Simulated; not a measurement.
HfTiO4: results and run times by method

The system is a crystal of composition HfTiO4. A run at the HSE06 level (12 atoms, 4×4×4 k mesh) needed 78 s, on one NVIDIA H100 GPU and 2 threads of an AMD EPYC 7R13 (Zen 3). Every run below took under five minutes.

Cell: 12 atoms, space group P2_12_12, edges of 4.707, 5.082 and 5.635 Å, angles of 90°, 11.23 Å³ per atom. Single points with forces, stress and bands on a path, run with an electronic-structure code. Settings: no spin polarisation. Hardware for each run: one NVIDIA H100 GPU and 2 threads of an AMD EPYC 7R13 (Zen 3).

Method  Basis        k mesh  Gap (eV)  Pressure (GPa)  Largest force (eV/Å)  Wall time  Notes
PBE     PAW, 420 eV  6×6×4   2.72      5.2             0.073                 3.4 s      also fields on a grid
r²SCAN  PAW, 500 eV  6×6×4   3.10      0.0             0.005                 3.2 s      also fields on a grid
HSE06   PAW, 420 eV  4×4×4   4.34      −1.1            0.174                 78 s
PBE0    PAW, 420 eV  4×4×4   5.09      −1.2            0.180                 85 s

No ratio to PBE is drawn for r²SCAN, HSE06 or PBE0, since the runs differ in settings.

Starting cell: 12 atoms, space group P2_12_12, edges of 4.753, 5.103 and 5.663 Å, angles of 90°, 11.45 Å³ per atom. Relaxations of cell and atoms, run with an electronic-structure code. Further output: fields on a grid. Settings: a 6×6×4 k mesh; no spin polarisation.

Method  Basis                         Relaxed volume (Å³/atom)  Gap (eV)  Wall time  Hardware
PBE     PAW (an earlier set), 420 eV  11.51                     2.63      84 s       8 threads, Intel Xeon Platinum 8259CL (Cascade Lake)
r²SCAN  PAW (an earlier set), 500 eV  11.24                     3.10      93 s       8 threads, Intel Xeon 6975P-C (Granite Rapids)

No cost ratio is given, since the runs differ in hardware and settings.

The r²SCAN (relaxation) run was launched with:
    dft run input.yaml --threads 8 --pin off --max-ram 22528MiB --backend cpu --events-out ev --progress --plain --runs-dir out

Times are wall-clock times, each measured once on a host shared with other jobs, which makes it rough. Other jobs may have used the GPU too. The times of the program are those of a development build of December 2026. Gaps are read on the k mesh, which can miss the band edges. Results belong to these settings; their convergence is not shown here.
